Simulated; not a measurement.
C2H3Si2: results and run times by method

C2H3Si2 (SMILES C1=[Si-]C[Si]1) has 7 atoms, and is taken here with a charge of −1 and with spin multiplicity 1. A run at the r²SCAN-D4/def2-SVPD level (112 basis functions) finished in 2.7 s, on 2 threads of an Intel Xeon at 2.5 GHz (Skylake/Cascade Lake). Every run below took under ten seconds.

Neighbour distances: Si–C 1.83 to 1.95 Å, C–H 1.11 to 1.12 Å. Single points, computed with an electronic-structure code. Each run used 2 threads of an Intel Xeon at 2.5 GHz (Skylake/Cascade Lake).

Method     Basis                      Energy (hartree)  HOMO–LUMO gap (eV)  Wall time  Notes
r²SCAN-D4  def2-SVPD (112 functions)  −656.61409        1.17                2.7 s      no search from other starts
HF         STO-3G (31 functions)      −647.46078        –                   0.39 s

No cost ratio is given, since the runs differ in settings. The highest filled level lies above zero in at least one run, where the extra charge is then held only by the finite basis.

The r²SCAN-D4/def2-SVPD run was launched with:
    dft run input.yaml --threads 2 --pin off --max-ram 4350MiB --events-out events.jsonl --progress --plain --runs-dir runs

Each time is the wall time of a single run on a shared host, where other jobs can slow it. The program was a development build of December 2026, and later builds may differ in speed. Unless noted, its times include a search for a lower state from other starts. The results hold for the settings shown, and need not be converged.
